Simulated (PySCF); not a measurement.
# What mPW1PW91 and B3LYP cost for C8H6O4

C8H6O4 (SMILES CC(=O)c1coc(=O)cc1C=O) has 18 atoms, and is taken here as neutral and with spin multiplicity 1. A run at the B3LYP/def2-SVP level (198 basis functions) took 14 s in PySCF, on 1 thread of an AMD EPYC 7R13 (Zen 3). Every run below took under a minute.

Neighbour distances: C–O 1.20 to 1.38 Å, C–C 1.35 to 1.51 Å, C–H 1.08 to 1.10 Å. NMR calculation, computed with PySCF 2.14.0 (with in-house routines). Settings: pcSseg-1 (234 functions); density fitting; continuum solvent, dimethylsulfoxide. mPW1PW91 took 37 s on 1 thread of an AMD EPYC 7R13 (Zen 3). Result: mean C shielding 37.0 ppm, mean H shielding 26.12 ppm, HOMO–LUMO gap 4.46 eV.

The geometry is the same as above. Single point, computed with PySCF 2.14.0 (with in-house routines). Settings: def2-SVP (198 functions); density fitting; continuum solvent, dimethylsulfoxide. B3LYP took 14 s on 1 thread of an AMD EPYC 7R13 (Zen 3). Result: energy −608.88750 hartree, HOMO–LUMO gap 4.05 eV, dipole 2.28 D.

Each time is the wall time of a single run on a host shared with other jobs, which makes it rough. Results belong to these settings; their convergence is not shown here.
